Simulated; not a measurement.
# How long does CCSD(T) take for C7H5Cl?

C7H5Cl (SMILES C#CC=C(Cl)C#CC) has 13 atoms, and is taken here as neutral and with spin multiplicity 1. A run at the CCSD(T)/def2-SVP level (141 basis functions) needed 21 s, on 4 threads of an Arm Neoverse V2. Every run below took under a minute.

Neighbour distances: C–Cl 1.73 Å, C–C 1.21 to 1.45 Å, C–H 1.07 to 1.10 Å. Single points, run with an electronic-structure code. Each one ran with 4 threads of an Arm Neoverse V2.

| Method | Basis | Energy (hartree) | Correlation energy (hartree) | Wall time | Notes |
| --- | --- | --- | --- | --- | --- |
| MP2 | def2-TZVPP (329 functions) | −728.72262 | −1.27435 | 7.2 s | 12 frozen orbitals |
| CCSD(T) | def2-SVP (141 functions) | −728.12302 | −1.13063 | 21 s | 12 frozen orbitals |

No cost ratio is given, since the runs differ in settings.

Another geometry was used too. Neighbour distances: C–Cl 1.74 Å, C–C 1.20 to 1.44 Å, C–H 1.05 to 1.09 Å. Single point, computed with an electronic-structure code. Settings: def2-SVP (141 functions); no search from other starts. r²SCAN-D4 took 1.4 s on 4 threads of an Arm Neoverse V2. Result: energy −729.26621 hartree.

The CCSD(T)/def2-SVP run was launched with `dft run input.yaml --threads 4 --pin off --max-ram 7830MiB --events-out events.jsonl --progress --plain --runs-dir runs`.

Each time is the wall time of a single run on a host shared with other jobs, which makes it rough. The times of the program are those of a development build of December 2026. Unless noted, its times include a search for a lower state from other starts. The results hold for the settings shown, and need not be converged.
